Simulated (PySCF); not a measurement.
# C3H8BFO: results and run times by method

C3H8BFO (SMILES BOC(F)CC) has 14 atoms, and is taken here as neutral and with spin multiplicity 1. An NMR calculation at the B3LYP/pcSseg-1 level (142 basis functions) took 12 s in PySCF, on 1 thread of an Arm Neoverse V1. Every run below took under a minute.

Neighbour distances include: C–F 1.36 Å, C–O 1.40 Å, B–O 1.35 Å, C–C 1.51 to 1.52 Å. NMR calculations, computed with PySCF 2.14.0 (with in-house routines). Settings: pcSseg-1 (142 functions); density fitting. Each run used 1 thread of an Arm Neoverse V1.

| Method | Mean C shielding (ppm) | Mean H shielding (ppm) | HOMO–LUMO gap (eV) | Wall time |
| --- | --- | --- | --- | --- |
| BP86 | 124.1 | 28.50 | 5.84 | 19 s |
| PBE | 124.5 | 28.43 | 5.76 | 19 s |
| B3LYP | 124.4 | 28.68 | 7.86 | 12 s |
| B97-2 | 130.6 | 28.68 | 8.07 | 12 s |
| PBE0 | 131.1 | 28.55 | 8.31 | 12 s |

On like hardware and at like settings, PBE0 took about 0.64 times as long as PBE. A ratio under one can come from fewer iterations or a quieter host.

Times are wall-clock times, each measured once on a shared host, where other jobs can slow it. The results hold for the settings shown, and need not be converged.
